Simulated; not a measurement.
# How long does HSE06 take for Si215Se?

The system is a supercell of composition Si215Se. A run at the HSE06 level (216 atoms, 1×1×1 shifted k mesh) took 3.7 min, on one NVIDIA GB200 GPU and 8 threads of an Arm Neoverse V2. Every run below took under five minutes.

Cell: 216 atoms, edges of 16.298 Å, angles of 90°, 20.04 Å³ per atom. Single point with forces, populations and analysis of states, computed with an electronic-structure code. Settings: plane waves to 420 eV with PAW; a 1×1×1 shifted k mesh; no spin polarisation; symmetry off. HSE06 took 3.7 min on one NVIDIA GB200 GPU and 8 threads of an Arm Neoverse V2. Result: gap 0.43 eV, largest force 0.056 eV/Å.

Another structure of this composition, at the start: 216 atoms, edges of 16.409 Å, angles of 90°, 20.46 Å³ per atom. Relaxation of the atoms, computed with an electronic-structure code. Settings: plane waves to 420 eV with PAW (an earlier set); a 1×1×1 k mesh; no spin polarisation. PBE took 22 s on one NVIDIA H100 GPU and 4 threads of an AMD EPYC 7R13 (Zen 3). Result: gap 0.37 eV.

The HSE06 run was launched with `dft run in.yaml --threads 8 --pin off --max-ram 118750MiB --runs-dir r --events-out ev --progress --plain --backend cuda --devices 0, --max-vram 170GiB`.

Each time is the wall time of a single run on a host shared with other jobs, which makes it rough. Other jobs may have used the GPU too. The program was a development build of December 2026, and later builds may differ in speed. Gaps lie between the cell's highest filled and lowest empty level on the k mesh. Results belong to these settings; their convergence is not shown here.
